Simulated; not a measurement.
# CH3LiSi: results and run times by method

CH3LiSi (SMILES [LiH-][Si+]=C) has 6 atoms, and is taken here as neutral and with spin multiplicity 1. A run at the r²SCAN-D4/def2-SVP level (56 basis functions) took 1.3 s, on 1 thread of an Arm Neoverse V2.

Neighbour distances: Si–C 1.76 Å, Li–Si 2.63 Å, C–H 1.08 Å, Li–H 1.44 Å. Single points, computed with an electronic-structure code. Hardware for each run: 1 thread of an Arm Neoverse V2.

| Method | Basis | Energy (hartree) | Wall time | Notes |
| --- | --- | --- | --- | --- |
| r²SCAN-D4 | def2-SVP (56 functions) | −336.60865 | 1.3 s | no search from other starts |
| HF | STO-3G (22 functions) | −331.94600 | 0.10 s |  |

No cost ratio is given, since the runs differ in settings.

The r²SCAN-D4/def2-SVP run was launched with `dft run input.yaml --threads 1 --pin off --max-ram 2610MiB --events-out events.jsonl --progress --plain --runs-dir runs`.

Times are wall-clock times, each measured once on a shared host, where other jobs can slow it. The times of the program are those of a development build of December 2026. Unless noted, its times include a search for a lower state from other starts. The results hold for the settings shown, and need not be converged.
